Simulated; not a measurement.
# Hf2Cl5 at 2 levels of theory: results, times and hardware

The system is a crystal of composition Hf2Cl5. A run at the r²SCAN level (7 atoms, 6×6×4 k mesh) needed 62 s, on 1 thread of an Arm Neoverse V2. Every run below took under five minutes.

Cell: 7 atoms, space group P2/m, edges of 5.291, 4.979 and 7.531 Å, angles of 90°, 101.7° and 90°, 27.76 Å³ per atom. Single points with forces and stress, computed with an electronic-structure code. Settings: a 6×6×4 k mesh; no spin polarisation. Hardware for each run: 1 thread of an Arm Neoverse V2.

| Method | Basis | Gap (eV) | Pressure (GPa) | Largest force (eV/Å) | Wall time | Notes |
| --- | --- | --- | --- | --- | --- | --- |
| PBE | PAW, 420 eV | none | 0.0 | 0.008 | 2.8 min | also bands on a path, DOS, Bader charges, populations and fields on a grid |
| r²SCAN | PAW, 500 eV | none | −0.9 | 0.291 | 62 s |  |

No cost ratio is given, since the runs differ in settings.

The r²SCAN run was launched with `dft run input.yaml --threads 1 --pin off --max-ram 2560MiB --backend cpu --events-out ev --progress --plain --runs-dir out`.

Each time is the wall time of a single run on a shared host, where other jobs can slow it. The program was a development build of December 2026, and later builds may differ in speed. The results hold for the settings shown, and need not be converged.
